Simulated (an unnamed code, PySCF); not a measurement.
# The cost of calculations on C6H11B

C6H11B (SMILES BC12CCC1CC2) has 18 atoms, and is taken here as neutral and with spin multiplicity 1. An NMR calculation at the WP04/pcSseg-1 level (174 basis functions) finished in PySCF.

Neighbour distances: C–C 1.53 to 1.58 Å, B–C 1.55 Å, C–H 1.09 Å, B–H 1.17 Å. Single points, computed with the unnamed code. Each run used 4 threads of an Arm Neoverse V1.

| Method | Basis | Energy (hartree) | Wall time | Notes |
| --- | --- | --- | --- | --- |
| r²SCAN-D4 | def2-SVP (153 functions) | −259.66578 | 2.5 s | no search from other starts |
| HF | STO-3G (46 functions) | −255.18230 | 0.22 s |  |

No ratio is drawn from the two times, since the runs differ in settings.

Another geometry was used too. Neighbour distances: C–C 1.54 to 1.67 Å, B–C 1.50 Å, C–H 1.10 Å, B–H 1.21 Å. NMR calculation, run with PySCF 2.14.0 (with in-house routines). Settings: pcSseg-1 (174 functions); density fitting; WP04. Result: mean C shielding 135.9 ppm, mean H shielding 29.18 ppm, HOMO–LUMO gap 6.88 eV.

The r²SCAN-D4/def2-SVP run was launched with `dft run input.yaml --threads 4 --pin off --max-ram 7830MiB --events-out events.jsonl --progress --plain --runs-dir runs`.

Times are wall-clock times, each measured once on a shared host, where other jobs can slow it. The times of the unnamed code are those of a development build of December 2026. Unless noted, its times include a search for a lower state from other starts. Results belong to these settings; their convergence is not shown here.
